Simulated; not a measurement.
TaRu4Sb3 at 2 levels of theory: results, times and hardware

The system is a crystal of composition TaRu4Sb3. A relaxation of cell and atoms at the r²SCAN level (16 atoms, 6×6×6 k mesh) needed 11 min, on 2 threads of an Arm Neoverse V2.

Starting cell: 16 atoms, space group P4/mmm, edges of 6.450 Å, angles of 90°, 16.77 Å³ per atom. Relaxation of cell and atoms, run with an electronic-structure code. Settings: plane waves to 500 eV with PAW; a 6×6×6 k mesh; no spin polarisation. r²SCAN took 11 min on 2 threads of an Arm Neoverse V2. Result: relaxed volume 17.00 Å³/atom, no gap.

Starting cell: 16 atoms, space group P4/mmm, edges of 6.418 Å, angles of 90°, 16.52 Å³ per atom. Relaxation of cell and atoms, run with an electronic-structure code. Settings: plane waves to 420 eV with PAW; a 6×6×6 k mesh; no spin polarisation. PBEsol took 7.3 min on 2 threads of an Arm Neoverse V2. Result: relaxed volume 16.74 Å³/atom, no gap.

The r²SCAN run was launched with:
    dft run input.yaml --threads 2 --pin off --max-ram 5120MiB --backend cpu --events-out ev --progress --plain --runs-dir out

Each time is the wall time of a single run on a shared host, where other jobs can slow it. The program was a development build of December 2026, and later builds may differ in speed. Results belong to these settings; their convergence is not shown here.
